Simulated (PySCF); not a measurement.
# The cost of calculations on C5H4F3NS

C5H4F3NS (SMILES Cc1cc(C(F)(F)F)sn1) has 14 atoms, and is taken here as neutral and with spin multiplicity 1. A TDDFT calculation at the PBE0/def2-SVPD level (248 basis functions) finished in 54 s in PySCF, on 1 thread of an Intel Xeon Platinum 8488C (Sapphire Rapids). Every run below took under a minute.

Neighbour distances include: N–S 1.62 Å, C–S 1.72 Å, C–F 1.34 to 1.35 Å, C–N 1.31 Å. TDDFT calculations with polarisability, computed with PySCF 2.14.0 (with in-house routines). Settings: density fitting. Hardware for each run: 1 thread of an Intel Xeon Platinum 8488C (Sapphire Rapids).

| Method | Basis | Lowest singlet excitation (eV) | HOMO–LUMO gap (eV) | Wall time | Notes |
| --- | --- | --- | --- | --- | --- |
| OPBE | 3-21G (102 functions) | 4.99 | 4.66 | 12 s | 3 singlets and 5 triplets; continuum solvent, chloroform |
| PBE0 | def2-SVPD (248 functions) | 5.42 | 6.16 | 54 s | 6 singlets and 2 triplets |

No cost ratio is given, since the runs differ in settings.

Each time is the wall time of a single run on a host shared with other jobs, which makes it rough. The results hold for the settings shown, and need not be converged.
